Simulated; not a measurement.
CH3AlF2: results and run times by method

CH3AlF2 has 7 atoms, and is taken here as neutral and with spin multiplicity 1. A run at the r²SCAN-D4/def2-SVP level (75 basis functions) took 2.1 s, on 1 thread of an Arm Neoverse V1. Every run below took under ten seconds.

Neighbour distances: Al–F 1.66 Å, Al–C 1.94 Å, C–F 1.39 Å, C–H 1.11 Å. No bond of normal length joins CHAlF2, H and H, which come within 0.82 Å. Single points, computed with an electronic-structure code. Each run used 1 thread of an Arm Neoverse V1.

Method     Basis                    Energy (hartree)  Wall time  Notes
r²SCAN-D4  def2-SVP (75 functions)  −481.52346        2.1 s      no search from other starts
HF         STO-3G (27 functions)    −474.05330        0.14 s

No ratio is drawn from the two times, since the runs differ in settings.

The r²SCAN-D4/def2-SVP run was launched with:
    dft run input.yaml --threads 1 --pin off --max-ram 2610MiB --events-out events.jsonl --progress --plain --runs-dir runs

Each time is the wall time of a single run on a host shared with other jobs, which makes it rough. The times of the program are those of a development build of December 2026. Unless noted, its times include a search for a lower state from other starts. The results hold for the settings shown, and need not be converged.
